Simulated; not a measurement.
# The cost of calculations on CH3BeITe

CH3BeITe has 7 atoms, and is taken here as neutral and with spin multiplicity 1. A run at the r²SCAN-D4/def2-SVP level (90 basis functions) needed 7.5 s, on 1 thread of an AMD EPYC (Zen 3). Every run below took under ten seconds.

Neighbour distances include: Te–I 2.71 Å, C–Te 2.17 Å, Be–I 2.51 Å, Be–Te 2.38 Å. Single points, computed with an electronic-structure code. Each one ran with 1 thread of an AMD EPYC (Zen 3).
- r²SCAN-D4 (def2-SVP, 90 functions; no search from other starts; core potential): 7.5 s; energy −620.50120 hartree
- HF (STO-3G, 67 functions): 4.5 s; energy −13451.44108 hartree

No cost ratio is given, since the runs differ in settings.

The r²SCAN-D4/def2-SVP run was launched with `dft run input.yaml --threads 1 --pin off --max-ram 2610MiB --events-out events.jsonl --progress --plain --runs-dir runs`.

Each time is the wall time of a single run on a shared host, where other jobs can slow it. The program was a development build of December 2026, and later builds may differ in speed. Unless noted, its times include a search for a lower state from other starts. The results hold for the settings shown, and need not be converged.
